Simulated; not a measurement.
Timings for GeH3OF: PBE and CAM-B3LYP

GeH3OF has 6 atoms, and is taken here as neutral and with spin multiplicity 1. A geometry optimisation at the CAM-B3LYP-D4/def2-SVP level (75 basis functions) took 31 s, on 2 threads of an Arm Neoverse V2. Every run below took under a minute.

Neighbour distances at the start: Ge–O 1.78 Å, Ge–H 1.61 Å, F–H 0.93 Å, O–H 0.97 Å. No bond of normal length joins GeH2O and HF, which come within 2.75 Å. Geometry optimisation, run with an electronic-structure code. Settings: def2-SVP (75 functions). CAM-B3LYP-D4 took 31 s on 2 threads of an Arm Neoverse V2. Result: energy −2253.54676 hartree, dipole 1.74 D.

Neighbour distances at the start: Ge–O 1.81 Å, Ge–H 1.63 Å, F–H 0.93 Å, O–H 0.98 Å. No bond of normal length joins GeH2O and HF, which come within 2.75 Å. Geometry optimisation, run with an electronic-structure code. Settings: def2-SVP (75 functions). PBE-D4 took 24 s on 1 thread of an Arm Neoverse V2. Result: energy −2252.97468 hartree, dipole 1.30 D.

The CAM-B3LYP-D4 run was launched with:
    dft run input.yaml --threads 2 --pin off --max-ram 3072MiB --backend cpu --events-out ev --progress --plain --runs-dir out

Times are wall-clock times, each measured once on a host shared with other jobs, which makes it rough. The times of the program are those of a development build of December 2026. Unless noted, its times include a search for a lower state from other starts. Results belong to these settings; their convergence is not shown here.
